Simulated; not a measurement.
# What PBE and PBE0 cost for Al12P11F3

Al12P11F3 has 26 atoms, and is taken here with a charge of +1 and with spin multiplicity 2. A run at the PBE0-D4/def2-SVP level (456 basis functions) finished in 14 s, on one NVIDIA H100 GPU and 2 threads of an AMD EPYC 7R13 (Zen 3), building on an earlier run. Every run below took under a minute.

Neighbour distances: Al–P 2.18 to 2.40 Å, Al–Al 2.81 to 2.96 Å, Al–F 1.66 to 1.95 Å. Single points, computed with an electronic-structure code. Settings: def2-SVP (456 functions); unrestricted; no search from other starts; density fitting; started from an earlier run. Each one ran with one NVIDIA H100 GPU and 2 threads of an AMD EPYC 7R13 (Zen 3).

| Method | Energy (hartree) | Wall time |
| --- | --- | --- |
| PBE-D4 | −6958.50473 | 18 s |
| PBE0-D4 | −6959.07962 | 14 s |

No cost ratio is given, because of a start from an earlier run.

The PBE0-D4 run was launched with `dft run in.yaml --threads 2 --pin off --events-out ev --progress --plain --max-ram 32768MiB --backend cuda --devices 0, --max-vram 18GiB`.

Each time is the wall time of a single run on a host shared with other jobs, which makes it rough. Other jobs may have used the GPU too. The times of the program are those of a development build of December 2026. Results belong to these settings; their convergence is not shown here.
